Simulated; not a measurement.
# AlPO2: results and run times by method

AlPO2 (SMILES O=[P][Al+][O-]) has 4 atoms, and is taken here as neutral and with spin multiplicity 1. A run at the r²SCAN-D4/def2-SVP level (64 basis functions) finished in 0.54 s, on 2 threads of an Intel Xeon 6975P-C (Granite Rapids).

Neighbour distances: Al–P 2.51 Å, P–O 1.47 Å, Al–O 1.57 Å. Single points, run with an electronic-structure code. Each run used 2 threads of an Intel Xeon 6975P-C (Granite Rapids).

| Method | Basis | Energy (hartree) | HOMO–LUMO gap (eV) | Wall time | Notes |
| --- | --- | --- | --- | --- | --- |
| r²SCAN-D4 | def2-SVP (64 functions) | −733.75698 | 1.15 | 0.54 s | no search from other starts |
| HF | STO-3G (28 functions) | −723.45504 | – | 0.10 s |  |

No cost ratio is given, since the runs differ in settings.

The r²SCAN-D4/def2-SVP run was launched with `dft run input.yaml --threads 2 --pin off --max-ram 4350MiB --events-out events.jsonl --progress --plain --runs-dir runs`.

Times are wall-clock times, each measured once on a shared host, where other jobs can slow it. The program was a development build of December 2026, and later builds may differ in speed. Unless noted, its times include a search for a lower state from other starts. Results belong to these settings; their convergence is not shown here.
